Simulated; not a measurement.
# How long does PBE0 take for AlNH3OBr?

AlNH3OBr (SMILES [NH2][Al]([OH])[Br]) has 7 atoms, and is taken here as neutral and with spin multiplicity 3, which need not be its ground state. A run at the PBE0/def2-TZVPD level (204 basis functions) took 21 s, on 2 threads of an Intel Xeon Platinum 8375C (Ice Lake). Every run below took under a minute.

Neighbour distances include: Al–Br 2.26 Å, Al–O 1.70 Å, Al–N 1.76 Å, O–H 0.96 Å. Single point, computed with an electronic-structure code. Settings: def2-TZVPD (204 functions); unrestricted. PBE0 took 21 s on 2 threads of an Intel Xeon Platinum 8375C (Ice Lake). Result: energy −2947.85568 hartree.

Another geometry was used too. Neighbour distances include: Al–Br 2.25 Å, Al–O 1.64 Å, Al–N 1.77 Å, O–H 0.95 Å. Single point, computed with an electronic-structure code. Settings: def2-SVP (93 functions); unrestricted; no search from other starts. r²SCAN-D4 took 2.3 s on 2 threads of an Intel Xeon Platinum 8375C (Ice Lake). Result: energy −2947.73647 hartree.

The PBE0/def2-TZVPD run was launched with `dft run input.yaml --threads 2 --pin off --max-ram 4350MiB --events-out events.jsonl --progress --plain --runs-dir runs`.

Each time is the wall time of a single run on a host shared with other jobs, which makes it rough. The times of the program are those of a development build of December 2026. Unless noted, its times include a search for a lower state from other starts. Results belong to these settings; their convergence is not shown here.
